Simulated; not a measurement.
How long does PBE0 take for W3S8?

W3S8 has 11 atoms, and is taken here as neutral and with spin multiplicity 1. A run at the PBE0-D4/def2-TZVP level (416 basis functions) finished in 45 s, on 4 threads of an Intel Xeon Platinum 8488C (Sapphire Rapids), building on an earlier run. Every run below took under a minute.

Neighbour distances: W–W 2.66 to 2.74 Å, W–S 2.13 to 3.00 Å, S–S 2.08 to 2.17 Å. Single points, run with an electronic-structure code. Settings: def2-TZVP (416 functions); no search from other starts; core potential; started from an earlier run. Each run used 4 threads of an Intel Xeon Platinum 8488C (Sapphire Rapids).

Method     Energy (hartree)  HOMO–LUMO gap (eV)  Dipole (D)  Wall time  Notes
PBE-D4     −3386.26866       0.90                3.09        19 s       also forces
r²SCAN-D4  −3387.33614       1.10                –           32 s
PBE0-D4    −3386.30069       2.51                –           45 s

No ratio to PBE-D4 is drawn for r²SCAN-D4 or PBE0-D4, since the runs differ in settings.

The PBE0-D4 run was launched with:
    dft run in.yaml --threads 4 --pin off --events-out ev --progress --plain --max-ram 6963MiB

Times are wall-clock times, each measured once on a host shared with other jobs, which makes it rough. The program was a development build of December 2026, and later builds may differ in speed. Results belong to these settings; their convergence is not shown here.
